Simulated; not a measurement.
Timings for NdP: LDA, r²SCAN and more

The system is a crystal of composition NdP. A run at the r²SCAN level (2 atoms, 11×11×11 k mesh) finished in 4.9 min, on 1 thread of an Intel Xeon Platinum 8488C (Sapphire Rapids). Every run below took under ten minutes.

Cell: 2 atoms, space group F-43m, edges of 4.576 Å, angles of 60°, 33.87 Å³ per atom. Single points with forces, stress and bands on a path, run with an electronic-structure code. Settings: all-electron LAPW; an 11×11×11 k mesh; spin-polarised. Hardware for each run: 1 thread of an Intel Xeon Platinum 8488C (Sapphire Rapids).

Method  Gap (eV)  Pressure (GPa)  Net moment (μB)  Wall time
LDA     none      −3.3            3.00             1.8 min
PBEsol  0.33      −1.9            3.00             6.9 min
r²SCAN  0.77      0.3             3.00             4.9 min

No ratio to LDA is drawn for r²SCAN, because of possibly different states.

The r²SCAN run was launched with:
    dft run input.yaml --threads 1 --pin off --max-ram 3072MiB --backend cpu --events-out ev --progress --plain --runs-dir out

Times are wall-clock times, each measured once on a host shared with other jobs, which makes it rough. The program was a development build of December 2026, and later builds may differ in speed. With spin, its times can include a search for a lower state. Gaps are read on the k mesh, which can miss the band edges. Some runs may not have reached the lowest state. Results belong to these settings; their convergence is not shown here.
